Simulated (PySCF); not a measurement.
# What KT3 and WP04 cost for C5F10O

C5F10O (SMILES FC(F)=C(F)OC(F)(F)C(F)(F)C(F)(F)F) has 16 atoms, and is taken here as neutral and with spin multiplicity 1. An NMR calculation at the WP04/6-31G* level (224 basis functions) finished in 64 s in PySCF, on 1 thread of an Intel Xeon Platinum 8223CL. Every run below took under five minutes.

Neighbour distances: C–F 1.31 to 1.35 Å, C–O 1.36 to 1.37 Å, C–C 1.33 to 1.56 Å. NMR calculation, run with PySCF 2.14.0 (with in-house routines). Settings: 6-31G* (224 functions); density fitting. WP04 took 64 s on 1 thread of an Intel Xeon Platinum 8223CL. Result: mean C shielding 59.7 ppm, HOMO–LUMO gap 6.77 eV.

Neighbour distances: C–F 1.31 to 1.35 Å, C–O 1.36 to 1.37 Å, C–C 1.33 to 1.56 Å. NMR calculation, run with PySCF 2.14.0 (with in-house routines). Settings: pcSseg-1 (272 functions); density fitting. KT3 took 11 s on 1 thread of an Intel Xeon 6975P-C (Granite Rapids). Result: mean C shielding 54.9 ppm, HOMO–LUMO gap 5.66 eV.

Each time is the wall time of a single run on a host shared with other jobs, which makes it rough. The results hold for the settings shown, and need not be converged.
